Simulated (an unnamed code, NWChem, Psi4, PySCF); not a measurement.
# How long does CCSD(T) take for BF2?

BF2 has 3 atoms, and is taken here with a charge of +1 and with spin multiplicity 1. A run at the CCSD(T)/cc-pVTZ level (90 basis functions) needed 5.7 s in the unnamed code, on 1 thread of an Arm Neoverse V2.

Neighbour distances: B–F 1.31 Å. Single points, run with the unnamed code.

| Method | Basis | Energy (hartree) | Correlation energy (hartree) | HOMO–LUMO gap (eV) | Wall time | Hardware | Notes |
| --- | --- | --- | --- | --- | --- | --- | --- |
| PBE | cc-pVTZ (90 functions) | −224.05722 | – | 4.95 | 2.4 s | 1 thread, Arm Neoverse V2 |  |
| SVWN5 | cc-pVTZ (90 functions) | −222.74729 | – | 4.93 | 1.7 s | 1 thread, Arm Neoverse V2 |  |
| r²SCAN | cc-pVTZ (90 functions) | −224.18267 | – | 5.79 | 4.5 s | 1 thread, Arm Neoverse V2 |  |
| HF | cc-pVTZ (90 functions) | −223.32495 | – | 17.27 | 1.2 s | 1 thread, Arm Neoverse V2 |  |
| B3LYP | cc-pVTZ (90 functions) | −224.28111 | – | 7.33 | 2.5 s | 1 thread, Arm Neoverse V2 |  |
| HSE06 | cc-pVTZ (90 functions) | −224.04155 | – | 7.24 | 2.8 s | 1 thread, Arm Neoverse V2 |  |
| ωB97M-V | cc-pVTZ (90 functions) | −224.22796 | – | 12.81 | 16 s | 1 thread, Arm Neoverse V2 |  |
| B2PLYP | cc-pVTZ (90 functions) | −224.15766 | – | – | 3.6 s | 1 thread, Arm Neoverse V2 | 3 frozen orbitals |
| MP2 | cc-pVTZ (90 functions) | −223.90508 | −0.58013 | – | 1.3 s | 1 thread, Arm Neoverse V2 | 3 frozen orbitals |
| RPA@PBE | cc-pVTZ (90 functions) | −224.15628 | −0.87353 | – | 4.5 s | 1 thread, Arm Neoverse V2 | 3 frozen orbitals |
| CCSD(T) | cc-pVTZ (90 functions) | −223.92191 | −0.59696 | – | 5.7 s | 1 thread, Arm Neoverse V2 | 3 frozen orbitals |
| CCSDT | STO-3G (15 functions) | −220.35919 | −0.14538 | – | 0.30 s | 1 thread, Intel Xeon Platinum 8488C (Sapphire Rapids) | 3 frozen orbitals |
| CCSDT(Q) | STO-3G (15 functions) | −220.36007 | −0.14625 | – | 0.46 s | 1 thread, Intel Xeon Platinum 8488C (Sapphire Rapids) | 3 frozen orbitals |
| CCSDTQ | STO-3G (15 functions) | −220.35945 | −0.14564 | – | 8.4 s | 1 thread, Intel Xeon Platinum 8488C (Sapphire Rapids) | 3 frozen orbitals |
| full CI | STO-3G (15 functions) | −220.35902 | – | – | 0.62 s | 1 thread, Intel Xeon Platinum 8488C (Sapphire Rapids) | 3 frozen orbitals |

On like hardware and at like settings, B2PLYP/cc-pVTZ took about 1.5 times as long as PBE/cc-pVTZ, MP2/cc-pVTZ about 0.57 times and RPA@PBE/cc-pVTZ about 1.9 times. A ratio under one can come from fewer iterations or a quieter host. No ratio to PBE/cc-pVTZ is drawn for some of the others, since the runs differ in hardware or settings. MP2/cc-pVTZ gives 97 % of the correlation energy of CCSD(T)/cc-pVTZ.

The geometry is the same as above. Single points, run with Psi4 1.11. Settings: cc-pVTZ (90 functions).

| Method | Energy (hartree) | Correlation energy (hartree) | HOMO–LUMO gap (eV) | Notes |
| --- | --- | --- | --- | --- |
| revPBE | −224.21056 | – | 4.98 | also forces |
| M06-L | −224.24125 | – | 5.78 | also forces |
| HF | −223.32495 | – | 17.27 | also forces |
| PBE0 | −224.05059 | – | 8.05 | also forces |
| B2PLYP | −224.15767 | – | – | 3 frozen orbitals; density fitting for correlation |
| MP2 | −223.90508 | −0.58013 | – | 3 frozen orbitals |
| MP3 | −223.89234 | −0.56739 | – | 3 frozen orbitals |
| CCSD(T) | −223.92191 | −0.59696 | – | 3 frozen orbitals |

MP2 gives 97 % of the correlation energy of CCSD(T).

The geometry is the same as above. Single points, computed with PySCF 2.14.0. Settings: STO-3G (15 functions).

| Method | Energy (hartree) | Correlation energy (hartree) | HOMO–LUMO gap (eV) | Notes |
| --- | --- | --- | --- | --- |
| PBE | −220.87866 | – | 4.48 |  |
| r²SCAN | −221.03379 | – | 5.02 |  |
| HF | −220.21382 | – | 17.12 |  |
| PBE0 | −220.89922 | – | 7.50 |  |
| B2PLYP | −220.85403 | – | – | 3 frozen orbitals |
| MP2 | −220.33210 | −0.11829 | – | 3 frozen orbitals |
| CISD | −220.33993 | −0.12612 | – | 3 frozen orbitals |
| CCSD(T) | −220.35861 | −0.14479 | – | 3 frozen orbitals |
| CCSDTQ | −220.35945 | −0.14564 | – | 3 frozen orbitals |

No ratio to PBE is drawn for the higher levels, because of a very short run. CCSDTQ lies 0.84 millihartree below CCSD(T).

The geometry is the same as above. Single points, run with NWChem 7.3.0. Settings: cc-pVTZ (90 functions).

| Method | Energy (hartree) | Correlation energy (hartree) | HOMO–LUMO gap (eV) | Notes |
| --- | --- | --- | --- | --- |
| PBE | −224.05722 | – | 4.95 |  |
| r²SCAN | −224.18268 | – | 5.79 |  |
| HF | −223.32495 | – | 17.27 |  |
| PBE0 | −224.05059 | – | – |  |
| B2PLYP | −224.15766 | – | – | 3 frozen orbitals |
| MP2 | −223.90508 | −0.58013 | – | 3 frozen orbitals |
| CCSD(T) | −223.92191 | −0.59696 | – | 3 frozen orbitals |

MP2 gives 97 % of the correlation energy of CCSD(T).

The CCSD(T)/cc-pVTZ (unnamed code) run was launched with `dft run run.yaml --threads 1 --pin off --max-ram 3480MiB --events-out events.jsonl --progress --plain --runs-dir runs`.

Times are wall-clock times, each measured once on a host shared with other jobs, which makes it rough. The unnamed code was a development build of December 2026, and later builds may differ in speed. Unless noted, its times include a search for a lower state from other starts. The results hold for the settings shown, and need not be converged.
